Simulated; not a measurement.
# Timings for CH7GaO: PBE and r²SCAN

CH7GaO has 10 atoms, and is taken here as neutral and with spin multiplicity 1. A geometry optimisation at the r²SCAN-D4/def2-SVP level (95 basis functions) took 55 s, on 2 threads of an Arm Neoverse V2. Every run below took under a minute.

Neighbour distances at the start: C–O 1.41 Å, Ga–H 1.55 to 1.56 Å, O–H 0.97 Å, C–H 1.10 to 1.11 Å. No bond of normal length joins GaH3 and CH4O, which come within 1.93 Å. Geometry optimisation, run with an electronic-structure code. Settings: def2-SVP (95 functions). r²SCAN-D4 took 55 s on 2 threads of an Arm Neoverse V2. Result: energy −2041.95648 hartree, dipole 4.46 D.

Neighbour distances at the start: C–O 1.44 Å, Ga–H 1.58 Å, O–H 0.99 Å, C–H 1.10 Å. No bond of normal length joins GaH3 and CH4O, which come within 1.87 Å. Geometry optimisation, computed with an electronic-structure code. Settings: def2-mTZVP (100 functions). PBE-D4 took 34 s on 2 threads of an Intel Xeon Platinum 8375C (Ice Lake). Result: energy −2041.96272 hartree, dipole 4.03 D.

The r²SCAN-D4/def2-SVP run was launched with `dft run input.yaml --threads 2 --pin off --max-ram 3072MiB --backend cpu --events-out ev --progress --plain --runs-dir out`.

Times are wall-clock times, each measured once on a shared host, where other jobs can slow it. The program was a development build of December 2026, and later builds may differ in speed. Unless noted, its times include a search for a lower state from other starts. Results belong to these settings; their convergence is not shown here.
